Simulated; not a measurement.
# What PBE and CCSD(T) cost for HgI2

HgI2 has 3 atoms, and is taken here with a charge of +1 and with spin multiplicity 2. A run at the CCSD(T)/def2-SVP level (84 basis functions) took 12 s, on 4 threads of an Arm Neoverse V1, building on an earlier run. Every run below took under a minute.

Neighbour distances: Hg–I 3.02 Å, I–I 2.63 Å. Single points, computed with an electronic-structure code. Settings: unrestricted; no search from other starts; core potential; started from an earlier run. Hardware for each run: 4 threads of an Arm Neoverse V1.
- PBE-D4 (def2-TZVP, 143 functions; also forces): 2.6 s; energy −748.66389 hartree
- B97M-V (def2-TZVP, 143 functions): 9.0 s; energy −748.60088 hartree
- r²SCAN-D4 (def2-TZVP, 143 functions): 5.0 s; energy −748.93772 hartree
- HSE06-D4 (def2-TZVP, 143 functions): 3.7 s; energy −748.66342 hartree
- PBE0-D4 (def2-TZVP, 143 functions): 4.1 s; energy −748.66631 hartree
- CCSD(T) (def2-SVP, 84 functions; 8 frozen orbitals): 12 s; energy −746.15323 hartree, correlation energy −0.58078 hartree

No ratio to PBE-D4/def2-TZVP is drawn for the higher levels, since the runs differ in settings.

The CCSD(T)/def2-SVP run was launched with `dft run in.yaml --threads 4 --pin off --events-out ev --progress --plain --max-ram 3916MiB`.

Each time is the wall time of a single run on a host shared with other jobs, which makes it rough. The program was a development build of December 2026, and later builds may differ in speed. The results hold for the settings shown, and need not be converged.
